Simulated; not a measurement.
# NaMo3Se3 at 2 levels of theory: results, times and hardware

The system is a crystal of composition NaMo3Se3. A run at the r²SCAN level (14 atoms, 4×4×7 k mesh) needed 51 s, on 1 thread of an Intel Xeon 6975P-C (Granite Rapids). Every run below took under a minute.

Cell: 14 atoms, space group P6_3/m, edges of 8.778, 8.778 and 4.485 Å, angles of 90°, 90° and 120°, 21.38 Å³ per atom. Single points with forces, stress, populations and field gradients, run with an electronic-structure code. Settings: a 4×4×7 k mesh; no spin polarisation. Each one ran with 1 thread of an Intel Xeon 6975P-C (Granite Rapids).

| Method | Basis | Gap (eV) | Pressure (GPa) | Largest force (eV/Å) | Wall time |
| --- | --- | --- | --- | --- | --- |
| PBE | PAW, 420 eV | 0.62 | 1.3 | 0.290 | 27 s |
| r²SCAN | PAW, 500 eV | 0.77 | −0.3 | 0.081 | 51 s |

No cost ratio is given, since the runs differ in settings.

The r²SCAN run was launched with `dft run input.yaml --threads 1 --pin off --max-ram 2560MiB --backend cpu --events-out ev --progress --plain --runs-dir out`.

Times are wall-clock times, each measured once on a host shared with other jobs, which makes it rough. The program was a development build of December 2026, and later builds may differ in speed. Gaps are read on the k mesh, which can miss the band edges. Results belong to these settings; their convergence is not shown here.
